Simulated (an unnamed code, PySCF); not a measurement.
# What OLYP and PBE0 cost for C3H5FS

C3H5FS (SMILES FC1CSC1) has 10 atoms, and is taken here as neutral and with spin multiplicity 1. An NMR calculation at the PBE0/pcSseg-1 level (117 basis functions) needed 3.5 s in PySCF, on 1 thread of an AMD EPYC 9R45 (Zen 5).

Neighbour distances: C–S 1.83 Å, C–F 1.37 Å, C–C 1.53 Å, C–H 1.09 Å. NMR calculations, run with PySCF 2.14.0 (with in-house routines). Settings: density fitting.
- OLYP (IGLO-II, 153 functions): 18 s on 1 thread of an Intel Xeon Platinum 8259CL (Cascade Lake); mean C shielding 128.3 ppm, mean H shielding 28.15 ppm, HOMO–LUMO gap 4.48 eV
- PBE0 (pcSseg-1, 117 functions): 3.5 s on 1 thread of an AMD EPYC 9R45 (Zen 5); mean C shielding 130.4 ppm, mean H shielding 27.75 ppm, HOMO–LUMO gap 6.82 eV

No ratio is drawn from the two times, since the runs differ in hardware and settings.

Neighbour distances: C–S 1.83 Å, C–F 1.37 Å, C–C 1.53 Å, C–H 1.09 Å. Single point, run with the unnamed code. Settings: def2-SVP (99 functions); no search from other starts. r²SCAN-D4 result: energy −614.90157 hartree.

The r²SCAN-D4/def2-SVP run was launched with `dft run input.yaml --threads 2 --pin off --max-ram 4350MiB --events-out events.jsonl --progress --plain --runs-dir runs`.

Times are wall-clock times, each measured once on a shared host, where other jobs can slow it. The results hold for the settings shown, and need not be converged.
